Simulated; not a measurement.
# CH2FGeSi: results and run times by method

CH2FGeSi (SMILES F[SiH+][CH]=[Ge]) has 6 atoms, and is taken here with a charge of +1 and with spin multiplicity 3, which need not be its ground state. A run at the PBE0/def2-TZVPD level (192 basis functions) needed 52 s, on 2 threads of an Intel Xeon at 2.5 GHz (Skylake/Cascade Lake). Every run below took under a minute.

Neighbour distances include: Ge–C 1.86 Å, Si–F 1.60 Å, Si–C 1.74 Å, Si–H 1.47 Å. Single point, run with an electronic-structure code. Settings: def2-TZVPD (192 functions); unrestricted. PBE0 took 52 s on 2 threads of an Intel Xeon at 2.5 GHz (Skylake/Cascade Lake). Result: energy −2504.82024 hartree.

Another geometry was used too. Neighbour distances include: Ge–C 1.88 Å, Si–F 1.59 Å, Si–C 1.81 Å, Si–H 1.44 Å. Single point, run with an electronic-structure code. Settings: def2-SVP (88 functions); unrestricted; no search from other starts. r²SCAN-D4 took 8.1 s on 2 threads of an Intel Xeon at 2.5 GHz (Skylake/Cascade Lake). Result: energy −2504.71617 hartree.

The PBE0/def2-TZVPD run was launched with `dft run input.yaml --threads 2 --pin off --max-ram 4350MiB --events-out events.jsonl --progress --plain --runs-dir runs`.

Each time is the wall time of a single run on a shared host, where other jobs can slow it. The times of the program are those of a development build of December 2026. Unless noted, its times include a search for a lower state from other starts. The results hold for the settings shown, and need not be converged.
